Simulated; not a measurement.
# Timings for Ba7Hf8ZrO24: PBE, HSE06 and more

The system is a supercell of composition Ba7Hf8ZrO24 with a charge of +1 per cell. A run at the HSE06 level (40 atoms, 1×1×1 k mesh) needed 39 s, on one NVIDIA H100 GPU and 2 threads of an AMD EPYC 7R13 (Zen 3). Every run below took under five minutes.

Cell: 40 atoms, edges of 8.315 Å, angles of 90°, 14.37 Å³ per atom. Single points with forces, populations and analysis of states, computed with an electronic-structure code. Settings: spin-polarised.

| Method | Basis | k mesh | Gap (eV) | Largest force (eV/Å) | Net moment (μB) | Wall time | Hardware | Notes |
| --- | --- | --- | --- | --- | --- | --- | --- | --- |
| PBE | PAW, 420 eV | 1×1×1 shifted | 0.48 | 0.353 | 1.00 | 79 s | 2 threads, AMD EPYC 7R13 (Zen 3) | symmetry off |
| r²SCAN | PAW, 500 eV | 1×1×1 shifted | 0.91 | 0.460 | 1.00 | 2.3 min | 2 threads, AMD EPYC 7R13 (Zen 3) | symmetry off |
| HSE06 | PAW, 420 eV | 1×1×1 | 1.42 | 1.202 | 1.00 | 39 s | 1 × NVIDIA H100 + 2 threads, AMD EPYC 7R13 (Zen 3) |  |

No ratio to PBE is drawn for r²SCAN or HSE06, since the runs differ in hardware or settings.

The HSE06 run was launched with `dft run in.yaml --threads 2 --pin off --max-ram 19000MiB --runs-dir r --events-out ev --progress --plain --backend cuda --devices 0, --max-vram 18GiB`.

Times are wall-clock times, each measured once on a shared host, where other jobs can slow it. Other jobs may have used the GPU too. The program was a development build of December 2026, and later builds may differ in speed. With spin, its times can include a search for a lower state. Gaps lie between the cell's highest filled and lowest empty level on the k mesh. The 1×1×1 mesh is coarse, and a denser one would cost more. The results hold for the settings shown, and need not be converged.
